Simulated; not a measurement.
# What PBE and r²SCAN cost for Ta2SiN2

The system is a crystal of composition Ta2SiN2. A run at the r²SCAN level (10 atoms, 12×12×4 k mesh) finished in 89 s, on 1 thread of an Intel Xeon at 2.5 GHz (Skylake/Cascade Lake).

Cell: 10 atoms, space group P6_3/mmc, edges of 3.482, 3.482 and 12.776 Å, angles of 90°, 90° and 120°, 13.41 Å³ per atom. Single points with forces and stress, run with an electronic-structure code. Settings: no spin polarisation. Each run used 1 thread of an Intel Xeon at 2.5 GHz (Skylake/Cascade Lake).

| Method | Basis | k mesh | Gap (eV) | Pressure (GPa) | Largest force (eV/Å) | Wall time |
| --- | --- | --- | --- | --- | --- | --- |
| PBE | PAW, 420 eV | 6×6×2 | none | 0.1 | 0.113 | 10 s |
| r²SCAN | PAW, 500 eV | 12×12×4 | none | −3.1 | 0.053 | 89 s |

No ratio is drawn from the two times, since the runs differ in settings.

The r²SCAN run was launched with `dft run input.yaml --threads 1 --pin off --max-ram 2560MiB --backend cpu --events-out ev --progress --plain --runs-dir out`.

Each time is the wall time of a single run on a shared host, where other jobs can slow it. The program was a development build of December 2026, and later builds may differ in speed. Results belong to these settings; their convergence is not shown here.
